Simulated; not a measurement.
# ZrSb at 2 levels of theory: results, times and hardware

The system is a crystal of composition ZrSb. A relaxation of cell and atoms at the r²SCAN level (2 atoms, 6×6×6 k mesh) finished in 16 s, on 1 thread of a virtual AMD Turin (Zen 5). Every run below took under a minute.

Starting cell: 2 atoms, space group Fm-3m, edges of 3.776 Å, angles of 60°, 19.03 Å³ per atom. Relaxations of cell and atoms, computed with an electronic-structure code. Settings: a 6×6×6 k mesh; no spin polarisation.

| Method | Basis | Relaxed volume (Å³/atom) | Gap (eV) | Wall time | Hardware |
| --- | --- | --- | --- | --- | --- |
| PBE | PAW, 420 eV | 24.94 | none | 6.4 s | 1 thread, Arm Neoverse V1 |
| r²SCAN | PAW, 500 eV | 24.93 | none | 16 s | 1 thread, virtual AMD Turin (Zen 5) |

No cost ratio is given, since the runs differ in hardware and settings.

The r²SCAN run was launched with `dft run input.yaml --threads 1 --pin off --max-ram 2560MiB --backend cpu --events-out ev --progress --plain --runs-dir out`.

Each time is the wall time of a single run on a shared host, where other jobs can slow it. The program was a development build of December 2026, and later builds may differ in speed. The results hold for the settings shown, and need not be converged.
